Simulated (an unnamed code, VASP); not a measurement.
The cost of calculations on Rb3YBr6

The system is a periodic cell of composition Rb3YBr6. A relaxation of cell and atoms at the r²SCAN+rVV10 level (10 atoms, 4×4×4 k mesh) finished in 59 s in the unnamed code, on 4 threads of an AMD EPYC 7R43 (Zen 3).

Starting cell: 10 atoms, edges of 8.368 Å, angles of 120°, 120° and 90.1°, 41.46 Å³ per atom. Relaxation of cell and atoms, run with the unnamed code. Settings: plane waves to 500 eV with PAW; a 4×4×4 k mesh; no spin polarisation. r²SCAN+rVV10 took 59 s on 4 threads of an AMD EPYC 7R43 (Zen 3). Result: relaxed volume 41.51 Å³/atom, gap 4.52 eV.

The cell is the same as at the start above. Single point with forces, stress and fields on a grid, computed with VASP 6.6.1. Settings: plane waves to 500 eV with PAW (Br, Rb_sv, Y_sv); a 4×4×4 k mesh; no spin polarisation; PBEsol. Result: gap 3.87 eV, pressure 0.0 GPa, largest force 0.011 eV/Å.

The r²SCAN+rVV10 run was launched with:
    dft run input.yaml --threads 4 --pin off --max-ram 4608MiB --backend cpu --events-out ev --progress --plain --runs-dir out

Each time is the wall time of a single run on a host shared with other jobs, which makes it rough. The unnamed code was a development build of December 2026, and later builds may differ in speed. Gaps are read on the k mesh, which can miss the band edges. The results hold for the settings shown, and need not be converged.
